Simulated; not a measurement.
# The cost of calculations on CH3Si

CH3Si has 5 atoms, and is taken here with a charge of +1 and with spin multiplicity 1. A run at the CCSDT(Q)/cc-pVDZ level (47 basis functions) finished in 4.2 s, on 1 thread of an AMD EPYC 9R45 (Zen 5). Every run below took under ten seconds.

Neighbour distances: Si–C 1.67 Å, Si–H 1.48 Å, C–H 1.07 Å. Single points, computed with an electronic-structure code. Hardware for each run: 1 thread of an AMD EPYC 9R45 (Zen 5).

| Method | Basis | Energy (hartree) | Correlation energy (hartree) | Wall time | Notes |
| --- | --- | --- | --- | --- | --- |
| BLYP | cc-pVDZ (47 functions) | −328.90853 | – | 1.5 s | unrestricted |
| PBE | cc-pVDZ (47 functions) | −328.71594 | – | 1.3 s | unrestricted |
| r²SCAN | cc-pVDZ (47 functions) | −328.87531 | – | 3.9 s | unrestricted; also forces |
| HF | cc-pVDZ (47 functions) | −328.13221 | – | 0.36 s | unrestricted |
| B3LYP | cc-pVDZ (47 functions) | −328.94994 | – | 1.2 s | unrestricted |
| PBE0 | cc-pVDZ (47 functions) | −328.75155 | – | 1.4 s | unrestricted; also forces |
| r²SCAN0 | cc-pVDZ (47 functions) | −328.86867 | – | 2.5 s | unrestricted |
| B2PLYP | cc-pVDZ (47 functions) | −328.75377 | – | 1.8 s | 6 frozen orbitals; unrestricted |
| MP2 | STO-3G (17 functions) | −324.44676 | −0.06994 | 0.18 s | 6 frozen orbitals; unrestricted; density fitting; also forces |
| RPA@PBE | cc-pVDZ (47 functions) | −328.46323 | −0.36179 | 1.7 s | 6 frozen orbitals; unrestricted |
| CCSD(T) | cc-pVDZ (47 functions) | −328.34072 | −0.23000 | 0.69 s | 6 frozen orbitals; also forces |
| CCSDT(Q) | cc-pVDZ (47 functions) | −328.34299 | −0.23227 | 4.2 s | 6 frozen orbitals |

No ratio to PBE/cc-pVDZ is drawn for the higher levels, because of different settings or searches for a lower state. ⟨S²⟩ of the unrestricted determinant reaches 0.89, against 0.00 for a pure spin state. CCSDT(Q)/cc-pVDZ lies 2.27 millihartree below CCSD(T)/cc-pVDZ.

The CCSDT(Q)/cc-pVDZ run was launched with `dft run in.yaml --threads 1 --pin off --events-out ev --progress --plain --max-ram 2393MiB`.

Times are wall-clock times, each measured once on a host shared with other jobs, which makes it rough. The times of the program are those of a development build of December 2026. Unless noted, its times include a search for a lower state from other starts. The results hold for the settings shown, and need not be converged.
